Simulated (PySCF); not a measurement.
# C2H7F3OSi2: results and run times by method

C2H7F3OSi2 (SMILES CO[SiH]([SiH3])C(F)(F)F) has 15 atoms, and is taken here as neutral and with spin multiplicity 1. An NMR calculation at the PBE0/pcSseg-1 level (185 basis functions) finished in 18 s in PySCF, on 1 thread of an Arm Neoverse V2. Every run below took under a minute.

Neighbour distances include: Si–Si 2.34 Å, Si–O 1.66 Å, Si–C 1.94 Å, C–F 1.34 to 1.35 Å. NMR calculations, computed with PySCF 2.14.0 (with in-house routines). Settings: pcSseg-1 (185 functions); density fitting. Hardware for each run: 1 thread of an Arm Neoverse V2.

| Method | Mean C shielding (ppm) | Mean H shielding (ppm) | HOMO–LUMO gap (eV) | Wall time | Notes |
| --- | --- | --- | --- | --- | --- |
| KT3 | 88.0 | 27.54 | 5.80 | 26 s |  |
| PBE0 | 88.7 | 27.35 | 8.09 | 18 s | continuum solvent, dimethylsulfoxide |

No cost ratio is given, since the runs differ in settings.

Times are wall-clock times, each measured once on a shared host, where other jobs can slow it. Results belong to these settings; their convergence is not shown here.
